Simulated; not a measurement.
In16P16NH3 at 3 levels of theory: results, times and hardware

The system is a slab of composition In16P16NH3. A run at the HSE06-D3(BJ) level (36 atoms, 2×2×1 k mesh) needed 8.5 min, on 8 threads of an Intel Xeon 6975P-C (Granite Rapids).

Cell: 36 atoms, edges of 8.300, 11.738 and 21.725 Å, angles of 90°. Single points, run with an electronic-structure code. Settings: a 2×2×1 k mesh; no spin polarisation. Hardware for each run: 8 threads of an Intel Xeon 6975P-C (Granite Rapids).

Method        Basis        Gap (eV)  Largest force (eV/Å)  Wall time  Notes
PBE-D3(BJ)    PAW, 420 eV  0.77      1.290                 9.8 s      also forces
r²SCAN+rVV10  PAW, 500 eV  0.98      1.516                 1.7 min    also forces
HSE06-D3(BJ)  PAW, 420 eV  1.35      –                     8.5 min

No ratio to PBE-D3(BJ) is drawn for r²SCAN+rVV10 or HSE06-D3(BJ), since the runs differ in settings. From PBE-D3(BJ) to HSE06-D3(BJ) the gap goes from 0.77 to 1.35 eV. The forces show that the atoms are well away from equilibrium.

The HSE06-D3(BJ) run was launched with:
    dft run input.yaml --threads 8 --pin off --max-ram 15360MiB --backend cpu --events-out ev --progress --plain --runs-dir out

Times are wall-clock times, each measured once on a host shared with other jobs, which makes it rough. The times of the program are those of a development build of December 2026. Gaps lie between the cell's highest filled and lowest empty level on the k mesh. Results belong to these settings; their convergence is not shown here.
